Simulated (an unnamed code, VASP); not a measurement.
# How long does r²SCAN take for B3Si?

The system is a crystal of composition B3Si. A run at the r²SCAN level (8 atoms, 9×9×9 k mesh) took 98 s in VASP, with 1 MPI rank on an Intel Xeon Platinum 8259CL (Cascade Lake).

Starting cell: 8 atoms, space group Pm-3n, edges of 4.356 Å, angles of 90°, 10.33 Å³ per atom. Relaxation of cell and atoms, computed with the unnamed code. Settings: plane waves to 420 eV with PAW; a 4×4×4 k mesh; no spin polarisation; PBE. Result: relaxed volume 7.90 Å³/atom, no gap.

Another cell: 8 atoms, space group Pm-3n, edges of 3.995 Å, angles of 90°, 7.97 Å³ per atom. Single point with fields on a grid, computed with VASP 6.6.1. Settings: plane waves to 550 eV with PAW (B, Si); a 9×9×9 k mesh; no spin polarisation. r²SCAN took 98 s with 1 MPI rank on an Intel Xeon Platinum 8259CL (Cascade Lake). Result: no gap, pressure −5.0 GPa.

The time of r²SCAN includes a first step with PBE, which took 29 s.

Each step of the r²SCAN run was launched with `mpirun -np 1 vasp_std > vasp.out`.

Times are wall-clock times, each measured once on a shared host, where other jobs can slow it. The unnamed code was a development build of December 2026. Results belong to these settings; their convergence is not shown here.
